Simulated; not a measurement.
# C2H8B2: results and run times by method

C2H8B2 (SMILES BCBC) has 12 atoms, and is taken here as neutral and with spin multiplicity 1. A run at the CCSD(T)/def2-TZVPP level (236 basis functions) needed 8.6 min, on 2 threads of an Arm Neoverse V1. Every run below took under ten minutes.

Neighbour distances: B–C 1.55 to 1.57 Å, C–H 1.09 to 1.10 Å, B–H 1.20 Å. Single points, computed with an electronic-structure code. Each run used 2 threads of an Arm Neoverse V1.

| Method | Basis | Energy (hartree) | Correlation energy (hartree) | HOMO–LUMO gap (eV) | Dipole (D) | Wall time | Notes |
| --- | --- | --- | --- | --- | --- | --- | --- |
| BLYP-D4 | def2-TZVPP (236 functions) | −130.67699 | – | 4.70 | – | 3.5 s |  |
| revPBE-D4 | def2-TZVPP (236 functions) | −130.72624 | – | 4.70 | – | 3.3 s |  |
| B97M-V | def2-TZVPP (236 functions) | −130.77418 | – | 5.27 | – | 14 s |  |
| r²SCAN-D4 | def2-TZVPP (236 functions) | −130.65744 | – | 5.26 | 0.85 | 7.0 s | also forces |
| HSE06-D4 | def2-TZVPP (236 functions) | −130.56353 | – | 6.16 | – | 4.5 s |  |
| PBE0-D4 | def2-TZVPP (236 functions) | −130.57356 | – | 6.95 | – | 4.0 s |  |
| ωB97X-V | def2-TZVPP (236 functions) | −130.71454 | – | 11.58 | – | 12 s |  |
| B2PLYP | def2-TZVPP (236 functions) | −130.61055 | – | – | – | 8.5 s | 4 frozen orbitals |
| MP2 | def2-QZVPP (468 functions) | −130.39041 | −0.59209 | – | – | 34 s | 4 frozen orbitals |
| RPA@PBE | def2-TZVPP (236 functions) | −130.75870 | −1.00323 | – | – | 7.5 s | 4 frozen orbitals |
| CCSD(T) | def2-TZVPP (236 functions) | −130.42386 | −0.63199 | – | – | 8.6 min | 4 frozen orbitals |

On like hardware and at like settings, B2PLYP/def2-TZVPP took about 2.4 times as long as BLYP-D4/def2-TZVPP, RPA@PBE/def2-TZVPP about 2.1 times and CCSD(T)/def2-TZVPP about 150 times. No ratio to BLYP-D4/def2-TZVPP is drawn for r²SCAN-D4/def2-TZVPP or MP2/def2-QZVPP, since the runs differ in settings.

The CCSD(T)/def2-TZVPP run was launched with `dft run in.yaml --threads 2 --pin off --events-out ev --progress --plain --max-ram 4352MiB`.

Each time is the wall time of a single run on a host shared with other jobs, which makes it rough. The times of the program are those of a development build of December 2026. Unless noted, its times include a search for a lower state from other starts. Results belong to these settings; their convergence is not shown here.
